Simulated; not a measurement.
C3H11OSi: results and run times by method

C3H11OSi (SMILES CC(C)[SiH2][OH2+]) has 16 atoms, and is taken here with a charge of +1 and with spin multiplicity 1. A run at the r²SCAN-D4/def2-SVP level (129 basis functions) needed 4.8 s, on 2 threads of an Intel Xeon at 2.5 GHz (Skylake/Cascade Lake). Every run below took under ten seconds.

Neighbour distances include: Si–O 1.94 Å, Si–C 1.90 Å, C–C 1.54 Å, Si–H 1.45 to 1.46 Å. Single points, computed with an electronic-structure code. Each one ran with 2 threads of an Intel Xeon at 2.5 GHz (Skylake/Cascade Lake).

Method     Basis                     Energy (hartree)  Wall time  Notes
r²SCAN-D4  def2-SVP (129 functions)  −485.02714        4.8 s      no search from other starts
HF         STO-3G (40 functions)     −477.94020        0.72 s

No cost ratio is given, since the runs differ in settings.

The r²SCAN-D4/def2-SVP run was launched with:
    dft run input.yaml --threads 2 --pin off --max-ram 4350MiB --events-out events.jsonl --progress --plain --runs-dir runs

Each time is the wall time of a single run on a host shared with other jobs, which makes it rough. The program was a development build of December 2026, and later builds may differ in speed. Unless noted, its times include a search for a lower state from other starts. Results belong to these settings; their convergence is not shown here.
